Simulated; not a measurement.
# What BLYP and CCSD(T) cost for C10H10Cl2Zr

C10H10Cl2Zr (SMILES [Cl][Zr]12345678([Cl])([CH]9[CH]1[CH]2[CH]3[CH]94)[CH]1[CH]5[CH]6[CH]7[CH]18) has 23 atoms, and is taken here as neutral and with spin multiplicity 1. A run at the CCSD(T)/def2-TZVPP level (590 basis functions) took 90 s, on one NVIDIA H100 GPU and 11 threads of an AMD EPYC 7R13 (Zen 3).

Neighbour distances: Zr–Cl 2.42 Å, Zr–C 2.50 to 2.54 Å, C–C 1.40 to 1.42 Å, C–H 1.08 Å. Single points, run with an electronic-structure code. Settings: core potential. Each run used one NVIDIA H100 GPU and 11 threads of an AMD EPYC 7R13 (Zen 3).

| Method | Basis | Energy (hartree) | Correlation energy (hartree) | HOMO–LUMO gap (eV) | Dipole (D) | Wall time | Notes |
| --- | --- | --- | --- | --- | --- | --- | --- |
| BLYP-D4 | def2-TZVPP (590 functions) | −1354.75822 | – | 3.31 | – | 2.4 s |  |
| revPBE-D4 | def2-TZVPP (590 functions) | −1354.76776 | – | 3.38 | – | 2.4 s |  |
| B97M-V | def2-TZVPP (590 functions) | −1354.75311 | – | 3.76 | – | 3.6 s |  |
| r²SCAN-D4 | def2-TZVPP (590 functions) | −1354.69419 | – | 3.68 | 4.40 | 3.2 s | also forces |
| HSE06-D4 | def2-TZVPP (590 functions) | −1354.14856 | – | 4.45 | – | 2.8 s |  |
| PBE0-D4 | def2-TZVPP (590 functions) | −1354.18925 | – | 5.21 | – | 2.4 s |  |
| ωB97X-V | def2-TZVPP (590 functions) | −1354.67188 | – | 9.40 | – | 3.8 s |  |
| B2PLYP | def2-TZVPP (590 functions) | −1354.25039 | – | – | – | 4.0 s | 20 frozen orbitals |
| MP2 | def2-QZVPP (1091 functions) | −1353.03302 | −2.58123 | – | – | 7.5 s | 20 frozen orbitals |
| RPA@PBE | def2-TZVPP (590 functions) | −1353.98313 | −3.70854 | – | – | 4.9 s | 20 frozen orbitals |
| CCSD(T) | def2-TZVPP (590 functions) | −1352.96077 | −2.55298 | – | – | 90 s | 20 frozen orbitals |

No ratio to BLYP-D4/def2-TZVPP is drawn for the higher levels, because of different settings or a GPU on a shared host.

The CCSD(T)/def2-TZVPP run was launched with `dft run in.yaml --threads 11 --pin off --events-out ev --progress --plain --max-ram 110592MiB --backend cuda --devices 0, --max-vram 75GiB`.

Times are wall-clock times, each measured once on a host shared with other jobs, which makes it rough. The program was a development build of December 2026, and later builds may differ in speed. Unless noted, its times include a search for a lower state from other starts. Results belong to these settings; their convergence is not shown here.
